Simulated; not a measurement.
# C12H22O4: results and run times by method

C12H22O4 has 38 atoms, and is taken here with a charge of −1 and with spin multiplicity 2. A run at the PBE0-D4/def2-TZVP level (628 basis functions) finished in 6.5 s, on one NVIDIA H100 GPU and 2 threads of an AMD EPYC 7R13 (Zen 3). Every run below took under a minute.

Neighbour distances: C–O 1.22 to 1.43 Å, C–C 1.53 to 1.57 Å, C–H 1.10 to 1.11 Å. Single points, computed with an electronic-structure code. Settings: def2-TZVP (628 functions); unrestricted; no search from other starts; density fitting. Hardware for each run: one NVIDIA H100 GPU and 2 threads of an AMD EPYC 7R13 (Zen 3).
- PBE-D4 (started from an earlier run): 6.0 s; energy −770.78053 hartree
- B97M-V (started from an earlier run): 12 s; energy −771.62157 hartree
- PBE0-D4: 6.5 s; energy −770.82327 hartree

No ratio to PBE-D4 is drawn for B97M-V or PBE0-D4, because of different settings or a start from an earlier run. The highest filled level lies above zero in at least one run, where the extra charge is then held only by the finite basis.

The PBE0-D4 run was launched with `dft run in.yaml --threads 2 --pin off --events-out ev --progress --plain --max-ram 22528MiB --backend cuda --devices 0, --max-vram 18GiB`.

Each time is the wall time of a single run on a host shared with other jobs, which makes it rough. Other jobs may have used the GPU too. The times of the program are those of a development build of December 2026. The results hold for the settings shown, and need not be converged.
